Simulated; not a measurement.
# Timings for Ru7: PBE and PBE0

Ru7 has 7 atoms, and is taken here with a charge of +1 and with spin multiplicity 6, which need not be its ground state. A run at the PBE0-D4/def2-TZVP level (280 basis functions) finished in 84 s, on 4 threads of an Intel Xeon 6975P-C (Granite Rapids), building on an earlier run. Every run below took under five minutes.

Neighbour distances: Ru–Ru 2.31 to 3.30 Å. Single point, computed with an electronic-structure code. Settings: def2-TZVP (280 functions); unrestricted; no search from other starts; core potential; started from an earlier run. PBE0-D4 took 84 s on 4 threads of an Intel Xeon 6975P-C (Granite Rapids). Result: energy −664.01066 hartree.

⟨S²⟩ of the unrestricted determinant reaches 9.78, against 8.75 for a pure spin state.

Neighbour distances at the start: Ru–Ru 2.29 to 3.40 Å. Geometry optimisation, computed with an electronic-structure code. Settings: def2-SVP (217 functions); unrestricted; no search from other starts; core potential. PBE-D4 took 1.8 min on 4 threads of an Intel Xeon 6975P-C (Granite Rapids). Result: energy −664.34871 hartree.

The PBE0-D4/def2-TZVP run was launched with `dft run in.yaml --threads 4 --pin off --events-out ev --progress --plain --max-ram 4787MiB`.

Each time is the wall time of a single run on a shared host, where other jobs can slow it. The program was a development build of December 2026, and later builds may differ in speed. The results hold for the settings shown, and need not be converged.
